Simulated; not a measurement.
# The cost of calculations on Ti4Ru

The system is a crystal of composition Ti4Ru. A run at the r²SCAN level (5 atoms, 14×14×14 k mesh) needed 2.8 min, on 1 thread of an Intel Xeon at 2.5 GHz (Skylake/Cascade Lake). Every run below took under five minutes.

Starting cell: 5 atoms, space group I4/mmm, edges of 8.028 Å, angles of 157.8°, 157.8° and 31.6°, 14.75 Å³ per atom. Relaxation of cell and atoms, computed with an electronic-structure code. Settings: plane waves to 420 eV with PAW; a 7×7×7 k mesh; no spin polarisation. PBE took 91 s on 1 thread of an Intel Xeon at 2.5 GHz (Skylake/Cascade Lake). Result: relaxed volume 16.19 Å³/atom, no gap.

Another cell: 5 atoms, space group I4/mmm, edges of 8.946 Å, angles of 160.3°, 160.3° and 28°, 16.24 Å³ per atom. Single point with forces and stress, computed with an electronic-structure code. Settings: plane waves to 500 eV with PAW; a 14×14×14 k mesh; no spin polarisation. r²SCAN took 2.8 min on 1 thread of an Intel Xeon at 2.5 GHz (Skylake/Cascade Lake). Result: no gap, pressure −1.5 GPa, largest force 0.161 eV/Å.

The r²SCAN run was launched with `dft run input.yaml --threads 1 --pin off --max-ram 2560MiB --backend cpu --events-out ev --progress --plain --runs-dir out`.

Times are wall-clock times, each measured once on a host shared with other jobs, which makes it rough. The times of the program are those of a development build of December 2026. The results hold for the settings shown, and need not be converged.
